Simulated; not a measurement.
# CaZn31Se32: results and run times by method

The system is a supercell of composition CaZn31Se32 with a charge of +1 per cell. A run at the HSE06 level (64 atoms, 1×1×1 shifted k mesh) finished in 2.0 min, on one NVIDIA GB200 GPU and 8 threads of an Arm Neoverse V2. Every run below took under five minutes.

Cell: 64 atoms, edges of 11.267 Å, angles of 90°, 22.35 Å³ per atom. Single point with forces, populations and analysis of states, run with an electronic-structure code. Settings: plane waves to 420 eV with PAW; a 1×1×1 shifted k mesh; spin-polarised; symmetry off. HSE06 took 2.0 min on one NVIDIA GB200 GPU and 8 threads of an Arm Neoverse V2. Result: largest force 0.110 eV/Å.

At one k point in this cell, the results of HSE06 may be off.

Starting cell: 64 atoms, edges of 11.267 Å, angles of 90°, 22.35 Å³ per atom. Its atoms' positions may differ from those above. Relaxation of the atoms, computed with an electronic-structure code. Further output: populations. Settings: plane waves to 420 eV with PAW; a 1×1×1 shifted k mesh; spin-polarised; symmetry off. PBEsol took 7.0 s on one NVIDIA GB200 GPU and 8 threads of an Arm Neoverse V2. Result: no gap, net moment 0.10 μB.

The HSE06 run was launched with `dft run in.yaml --threads 8 --pin off --max-ram 118750MiB --runs-dir r --events-out ev --progress --plain --backend cuda --devices 0, --max-vram 170GiB`.

Times are wall-clock times, each measured once on a shared host, where other jobs can slow it. Other jobs may have used the GPU too. The program was a development build of December 2026, and later builds may differ in speed. With spin, its times can include a search for a lower state. The 1×1×1 mesh is coarse, and a denser one would cost more. Some runs may not have reached the lowest state. Results belong to these settings; their convergence is not shown here.
